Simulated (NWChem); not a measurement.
# CF2GeS2 at 2 levels of theory: results, times and hardware

CF2GeS2 has 6 atoms, and is taken here as neutral and with spin multiplicity 1. A run at the MP2/cc-pVDZ level (105 basis functions) needed 3.9 min in NWChem, on 1 thread of an AMD EPYC 9R14 (Zen 4). Every run below took under five minutes.

Neighbour distances: Ge–F 1.74 Å, C–S 1.55 Å. No bond of normal length joins GeF2 and CS2, which come within 2.55 Å. Single point, computed with NWChem 7.3.0. Settings: STO-3G. r²SCAN took 20 s on 1 thread of an AMD EPYC 9R14 (Zen 4). Result: energy −3075.01876 hartree.

Another geometry was used too. Neighbour distances: Ge–F 1.74 Å, C–S 1.55 Å. No bond of normal length joins GeF2 and CS2, which come within 2.62 Å. Single point, run with NWChem 7.3.0. Settings: cc-pVDZ (105 functions). MP2 (22 frozen orbitals) took 3.9 min on 1 thread of an AMD EPYC 9R14 (Zen 4). Result: energy −3108.07408 hartree, correlation energy −0.86454 hartree.

The MP2/cc-pVDZ run was launched with `nwchem cf2ges2.nw > cf2ges2.out`.

Each time is the wall time of a single run on a shared host, where other jobs can slow it. The results hold for the settings shown, and need not be converged.
